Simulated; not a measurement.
The cost of calculations on CH2KLiSSe

CH2KLiSSe (SMILES [Li][S]C[Se][K]) has 7 atoms, and is taken here as neutral and with spin multiplicity 1. A run at the r²SCAN-D4/def2-SVP level (107 basis functions) needed 3.3 s, on 2 threads of an Arm Neoverse V1. Every run below took under ten seconds.

Neighbour distances include: K–Se 2.90 Å, C–Se 1.97 Å, C–S 1.81 Å, Li–S 2.13 Å. Single points, run with an electronic-structure code. Each one ran with 2 threads of an Arm Neoverse V1.

Method     Basis                     Energy (hartree)  Wall time  Notes
r²SCAN-D4  def2-SVP (107 functions)  −3445.92178       3.3 s      no search from other starts
HF         STO-3G (52 functions)     −3405.78497       0.32 s

No cost ratio is given, since the runs differ in settings.

The r²SCAN-D4/def2-SVP run was launched with:
    dft run input.yaml --threads 2 --pin off --max-ram 4350MiB --events-out events.jsonl --progress --plain --runs-dir runs

Times are wall-clock times, each measured once on a shared host, where other jobs can slow it. The times of the program are those of a development build of December 2026. Unless noted, its times include a search for a lower state from other starts. The results hold for the settings shown, and need not be converged.
